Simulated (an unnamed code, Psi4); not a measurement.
# AlBNH4F at 2 levels of theory: results, times and hardware

AlBNH4F has 8 atoms, and is taken here with a charge of +1 and with spin multiplicity 2. A run at the PBE-QIDH/cc-pVTZ level (180 basis functions) took 1.7 min in the unnamed code, on 2 threads of an Arm Neoverse V1.

Neighbour distances include: Al–N 1.77 Å, Al–B 2.17 Å, B–F 1.33 Å, Al–H 1.59 Å. Single point, run with Psi4 1.11. Settings: def2-TZVPD (193 functions); unrestricted; density fitting; PBE0. Result: energy −423.75694 hartree.

Neighbour distances include: Al–N 1.77 Å, Al–B 2.17 Å, B–F 1.33 Å, Al–H 1.59 Å. Single point with forces, computed with the unnamed code. Settings: cc-pVTZ (180 functions); unrestricted. PBE-QIDH (8 frozen orbitals) took 1.7 min on 2 threads of an Arm Neoverse V1. Result: energy −423.62503 hartree.

The PBE-QIDH/cc-pVTZ run was launched with `dft run in.yaml --threads 2 --pin off --events-out ev --progress --plain --max-ram 4352MiB`.

Each time is the wall time of a single run on a host shared with other jobs, which makes it rough. The unnamed code was a development build of December 2026, and later builds may differ in speed. Unless noted, its times include a search for a lower state from other starts. The results hold for the settings shown, and need not be converged.
